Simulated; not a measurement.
# C15H10N6S4: results and run times by method

C15H10N6S4 has 35 atoms, and is taken here with a charge of −1 and with spin multiplicity 2. A run at the PBE0-D4/def2-TZVP level (859 basis functions) needed 24 s, on one NVIDIA H100 GPU and 2 threads of an AMD EPYC 7R13 (Zen 3).

Neighbour distances: C–S 1.75 to 1.78 Å, C–N 1.18 to 1.45 Å, C–C 1.39 to 1.44 Å, C–H 1.10 to 1.12 Å. Single points, run with an electronic-structure code. Settings: def2-TZVP (859 functions); unrestricted; no search from other starts; density fitting. Hardware for each run: one NVIDIA H100 GPU and 2 threads of an AMD EPYC 7R13 (Zen 3).

| Method | Energy (hartree) | Wall time | Notes |
| --- | --- | --- | --- |
| PBE-D4 | −2497.65458 | 18 s | started from an earlier run |
| PBE0-D4 | −2497.77416 | 24 s |  |

No ratio is drawn from the two times, since the runs differ in settings.

The PBE0-D4 run was launched with `dft run in.yaml --threads 2 --pin off --events-out ev --progress --plain --max-ram 32768MiB --backend cuda --devices 0, --max-vram 18GiB`.

Each time is the wall time of a single run on a host shared with other jobs, which makes it rough. Other jobs may have used the GPU too. The times of the program are those of a development build of December 2026. Results belong to these settings; their convergence is not shown here.
